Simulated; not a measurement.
# What PBE and CCSD(T) cost for CH8N2Si2

CH8N2Si2 (SMILES N=C[SiH2][SiH2]N) has 13 atoms, and is taken here as neutral and with spin multiplicity 1. A run at the CCSD(T)/def2-TZVPP level (289 basis functions) took 3.9 min, on 4 threads of an Arm Neoverse V1. Every run below took under five minutes.

Neighbour distances include: Si–Si 2.34 Å, Si–N 1.72 Å, Si–C 1.90 Å, C–N 1.27 Å. Single points, run with an electronic-structure code. Hardware for each run: 4 threads of an Arm Neoverse V1.

| Method | Basis | Energy (hartree) | Correlation energy (hartree) | HOMO–LUMO gap (eV) | Dipole (D) | Wall time | Notes |
| --- | --- | --- | --- | --- | --- | --- | --- |
| PBE-D4 | def2-TZVPP (289 functions) | −731.00451 | – | 3.58 | 1.75 | 3.2 s | also forces |
| r²SCAN-D4 | def2-TZVPP (289 functions) | −731.34712 | – | 4.06 | 1.75 | 5.5 s | also forces |
| B3LYP-D4 | def2-TZVPP (289 functions) | −731.55478 | – | 5.60 | 1.71 | 6.5 s | also forces |
| PBE0-D4 | def2-TZVPP (289 functions) | −731.07150 | – | 6.06 | – | 3.9 s |  |
| ωB97X-V | def2-TZVPP (289 functions) | −731.34896 | – | 10.81 | – | 10 s |  |
| B2PLYP | def2-TZVPP (289 functions) | −731.11923 | – | – | – | 7.5 s | 13 frozen orbitals |
| MP2 | def2-QZVPP (551 functions) | −730.28320 | −0.88401 | – | – | 31 s | 13 frozen orbitals |
| CCSD(T) | def2-TZVPP (289 functions) | −730.29280 | −0.91875 | – | – | 3.9 min | 13 frozen orbitals |

At the same numerical settings on the same kind of machine, r²SCAN-D4/def2-TZVPP took about 1.7 times as long as PBE-D4/def2-TZVPP, and B3LYP-D4/def2-TZVPP about 2.0 times. No ratio to PBE-D4/def2-TZVPP is drawn for the other higher levels, since the runs differ in settings.

The CCSD(T)/def2-TZVPP run was launched with `dft run in.yaml --threads 4 --pin off --events-out ev --progress --plain --max-ram 10444MiB`.

Each time is the wall time of a single run on a shared host, where other jobs can slow it. The program was a development build of December 2026, and later builds may differ in speed. Unless noted, its times include a search for a lower state from other starts. The results hold for the settings shown, and need not be converged.
